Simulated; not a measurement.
# The cost of calculations on CH4AlGaO

CH4AlGaO has 8 atoms, and is taken here as neutral and with spin multiplicity 1. A run at the r²SCAN-D4/def2-SVP level (98 basis functions) took 1.8 s, on 2 threads of an Arm Neoverse V2. Every run below took under ten seconds.

Neighbour distances include: Ga–O 2.03 Å, Ga–C 2.19 Å, Al–O 1.72 Å, Al–C 2.27 Å. Single points, run with an electronic-structure code. Each one ran with 2 threads of an Arm Neoverse V2.

| Method | Basis | Energy (hartree) | Wall time | Notes |
| --- | --- | --- | --- | --- |
| r²SCAN-D4 | def2-SVP (98 functions) | −2282.49896 | 1.8 s | no search from other starts |
| HF | STO-3G (41 functions) | −2253.41877 | 1.0 s |  |

No cost ratio is given, since the runs differ in settings.

The r²SCAN-D4/def2-SVP run was launched with `dft run input.yaml --threads 2 --pin off --max-ram 4350MiB --events-out events.jsonl --progress --plain --runs-dir runs`.

Times are wall-clock times, each measured once on a host shared with other jobs, which makes it rough. The program was a development build of December 2026, and later builds may differ in speed. Unless noted, its times include a search for a lower state from other starts. The results hold for the settings shown, and need not be converged.
